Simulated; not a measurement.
The cost of calculations on WGe2As4

The system is a slab of composition WGe2As4. A run at the HSE06 level (7 atoms, 6×6×1 k mesh) finished in 12 min, on 4 threads of an Intel Xeon Platinum 8488C (Sapphire Rapids).

Cell: 7 atoms, edges of 3.664, 3.664 and 43.636 Å, angles of 90°, 90° and 120°. Single points with forces, stress and bands on a path, run with an electronic-structure code. Settings: no spin polarisation. Each run used 4 threads of an Intel Xeon Platinum 8488C (Sapphire Rapids).

Method  Basis        k mesh   Gap (eV)  Largest force (eV/Å)  Wall time  Notes
PBE     PAW, 420 eV  12×12×1  0.45      0.411                 17 s
r²SCAN  PAW, 500 eV  12×12×1  0.51      0.001                 24 s
HSE06   PAW, 420 eV  6×6×1    0.68      0.057                 12 min     also fields on a grid
PBE0    PAW, 420 eV  6×6×1    1.24      0.041                 12 min

No ratio to PBE is drawn for r²SCAN, HSE06 or PBE0, since the runs differ in settings.

Another structure of this composition, at the start: 7 atoms, edges of 3.693, 3.693 and 43.636 Å, angles of 90°, 90° and 120°. Relaxation of the atoms and part of the cell, run with an electronic-structure code. Settings: plane waves to 500 eV with PAW; a 12×12×1 k mesh; no spin polarisation. r²SCAN took 83 s on 4 threads of an Intel Xeon Platinum 8488C (Sapphire Rapids). Result: gap 0.51 eV.

The HSE06 run was launched with:
    dft run input.yaml --threads 4 --pin off --max-ram 5529MiB --backend cpu --events-out ev --progress --plain --runs-dir out

Each time is the wall time of a single run on a shared host, where other jobs can slow it. The program was a development build of December 2026, and later builds may differ in speed. Gaps lie between the cell's highest filled and lowest empty level on the k mesh. Results belong to these settings; their convergence is not shown here.
